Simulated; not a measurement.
# How long does r²SCAN take for SnSiHClF?

SnSiHClF (SMILES [F][SnH]=[Si]Cl) has 5 atoms, and is taken here as neutral and with spin multiplicity 2. A run at the r²SCAN-D4/def2-SVP level (81 basis functions) needed 7.8 s, on 1 thread of an Intel Xeon at 2.5 GHz (Skylake/Cascade Lake). Every run below took under a minute.

Neighbour distances: Sn–Si 2.67 Å, Sn–F 2.07 Å, Si–Cl 2.08 Å, Sn–H 2.05 Å. Single points, run with an electronic-structure code. Settings: unrestricted. Each run used 1 thread of an Intel Xeon at 2.5 GHz (Skylake/Cascade Lake).

| Method | Basis | Energy (hartree) | Wall time | Notes |
| --- | --- | --- | --- | --- |
| r²SCAN-D4 | def2-SVP (81 functions) | −1064.09409 | 7.8 s | no search from other starts; core potential |
| HF | STO-3G (51 functions) | −6802.01554 | 17 s |  |

No ratio is drawn from the two times, since the runs differ in settings.

The r²SCAN-D4/def2-SVP run was launched with `dft run input.yaml --threads 1 --pin off --max-ram 2610MiB --events-out events.jsonl --progress --plain --runs-dir runs`.

Each time is the wall time of a single run on a shared host, where other jobs can slow it. The times of the program are those of a development build of December 2026. Unless noted, its times include a search for a lower state from other starts. The results hold for the settings shown, and need not be converged.
